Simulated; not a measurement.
# AlGe2H5: results and run times by method

AlGe2H5 (SMILES [AlH3-][Ge+]=[GeH2]) has 8 atoms, and is taken here as neutral and with spin multiplicity 3, which need not be its ground state. A run at the r²SCAN-D4/def2-SVP level (107 basis functions) finished in 2.0 s, on 2 threads of an Intel Xeon 6975P-C (Granite Rapids). Every run below took under ten seconds.

Neighbour distances: Ge–Ge 2.39 Å, Al–Ge 2.61 Å, Ge–H 1.57 to 1.59 Å, Al–H 1.58 to 1.59 Å. Single points, run with an electronic-structure code. Settings: unrestricted. Each one ran with 2 threads of an Intel Xeon 6975P-C (Granite Rapids).

| Method | Basis | Energy (hartree) | Wall time | Notes |
| --- | --- | --- | --- | --- |
| r²SCAN-D4 | def2-SVP (107 functions) | −4398.69596 | 2.0 s | no search from other starts |
| HF | STO-3G (50 functions) | −4345.26931 | 0.92 s |  |

No cost ratio is given, since the runs differ in settings.

The r²SCAN-D4/def2-SVP run was launched with `dft run input.yaml --threads 2 --pin off --max-ram 4350MiB --events-out events.jsonl --progress --plain --runs-dir runs`.

Times are wall-clock times, each measured once on a shared host, where other jobs can slow it. The program was a development build of December 2026, and later builds may differ in speed. Unless noted, its times include a search for a lower state from other starts. Results belong to these settings; their convergence is not shown here.
